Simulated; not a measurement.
# Timings for CH5AlBN: PBE, CCSD(T) and more

CH5AlBN has 9 atoms, and is taken here as neutral and with spin multiplicity 1. A run at the CCSD(T)/def2-TZVPP level (205 basis functions) finished in 67 s, on 2 threads of an Intel Xeon Platinum 8259CL (Cascade Lake). Every run below took under five minutes.

Neighbour distances include: Al–N 1.78 Å, C–N 1.50 Å, B–N 1.37 Å, B–C 1.53 Å. Single points, run with an electronic-structure code. Settings: def2-TZVPP (205 functions). Each run used 2 threads of an Intel Xeon Platinum 8259CL (Cascade Lake).
- PBE-D4: 3.4 s; energy −362.88624 hartree
- r²SCAN-D4: 6.0 s; energy −363.08643 hartree
- B3LYP-D4: 4.6 s; energy −363.23181 hartree
- PBE0-D4: 4.7 s; energy −362.92476 hartree, HOMO–LUMO gap 6.31 eV
- ωB97M-V: 12 s; energy −363.11490 hartree
- CCSD(T) (8 frozen orbitals): 67 s; energy −362.48347 hartree, correlation energy −0.60426 hartree

With matching settings and hardware, r²SCAN-D4 took about 1.8 times as long as PBE-D4, ωB97M-V about 3.4 times and CCSD(T) about 20 times.

The CCSD(T) run was launched with `dft run in.yaml --threads 2 --pin off --events-out ev --progress --plain --max-ram 4352MiB`.

Each time is the wall time of a single run on a host shared with other jobs, which makes it rough. The program was a development build of December 2026, and later builds may differ in speed. Unless noted, its times include a search for a lower state from other starts. The results hold for the settings shown, and need not be converged.
